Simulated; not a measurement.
# ZrSiH2: results and run times by method

ZrSiH2 has 4 atoms, and is taken here with a charge of +1 and with spin multiplicity 4, which need not be its ground state. A run at the CCSDT(Q)/def2-TZVPP level (126 basis functions) finished in 45 s, on one NVIDIA H100 GPU and 2 threads of an AMD EPYC 7R13 (Zen 3). Every run below took under a minute.

Neighbour distances: Zr–Si 2.31 Å, Zr–H 1.94 Å, Si–H 1.49 to 1.63 Å. Single points, computed with an electronic-structure code. Settings: core potential.

| Method | Basis | Energy (hartree) | Correlation energy (hartree) | Wall time | Hardware | Notes |
| --- | --- | --- | --- | --- | --- | --- |
| PBE | def2-TZVPP (126 functions) | −337.22106 | – | 6.0 s | 1 × NVIDIA H100 + 2 threads, AMD EPYC 7R13 (Zen 3) | unrestricted |
| B97M-V | def2-TZVPP (126 functions) | −337.29898 | – | 8.5 s | 1 × NVIDIA H100 + 2 threads, AMD EPYC 7R13 (Zen 3) | unrestricted |
| r²SCAN | def2-SVP (59 functions) | −337.24314 | – | 31 s | 1 thread, Arm Neoverse V1 | unrestricted; also forces |
| HF | def2-TZVPP (126 functions) | −336.31223 | – | 17 s | 1 thread, AMD EPYC 7R13 (Zen 3) | unrestricted |
| B3LYP | def2-TZVPP (126 functions) | −337.39643 | – | 5.5 s | 1 × NVIDIA H100 + 2 threads, AMD EPYC 7R13 (Zen 3) | unrestricted |
| PBE0 | def2-SVP (59 functions) | −337.11310 | – | 8.0 s | 1 thread, Arm Neoverse V1 | unrestricted; also forces |
| ωB97M-V | def2-TZVPP (126 functions) | −337.24558 | – | 6.5 s | 1 × NVIDIA H100 + 2 threads, AMD EPYC 7R13 (Zen 3) | unrestricted; also forces |
| B2PLYP | def2-TZVPP (126 functions) | −337.07737 | – | 4.3 s | 1 × NVIDIA H100 + 2 threads, AMD EPYC 7R13 (Zen 3) | 9 frozen orbitals; unrestricted |
| MP2 | def2-SVP (59 functions) | −336.31952 | −0.13105 | 9.5 s | 1 thread, Arm Neoverse V1 | 9 frozen orbitals; restricted open-shell |
| RPA@PBE | def2-TZVPP (126 functions) | −336.63415 | −0.35650 | 8.5 s | 1 × NVIDIA H100 + 2 threads, AMD EPYC 7R13 (Zen 3) | 9 frozen orbitals; unrestricted |
| CCSD(T) | def2-TZVPP (126 functions) | −336.50738 | −0.19514 | 16 s | 1 × NVIDIA H100 + 2 threads, AMD EPYC 7R13 (Zen 3) | 9 frozen orbitals; unrestricted; also forces |
| CCSDT(Q) | def2-TZVPP (126 functions) | −336.50942 | −0.19717 | 45 s | 1 × NVIDIA H100 + 2 threads, AMD EPYC 7R13 (Zen 3) | 9 frozen orbitals; unrestricted |

No ratio to PBE/def2-TZVPP is drawn for the higher levels, because of different hardware or settings or searches for a lower state. CCSDT(Q)/def2-TZVPP lies 2.04 millihartree below CCSD(T)/def2-TZVPP. A busy host probably lengthened several of these runs.

The CCSDT(Q)/def2-TZVPP run was launched with `dft run in.yaml --threads 2 --pin off --events-out ev --progress --plain --max-ram 16896MiB --backend cuda --devices 0, --max-vram 18GiB`.

Times are wall-clock times, each measured once on a shared host, where other jobs can slow it. Other jobs may have used the GPU too. The times of the program are those of a development build of December 2026. Unless noted, its times include a search for a lower state from other starts. The results hold for the settings shown, and need not be converged.
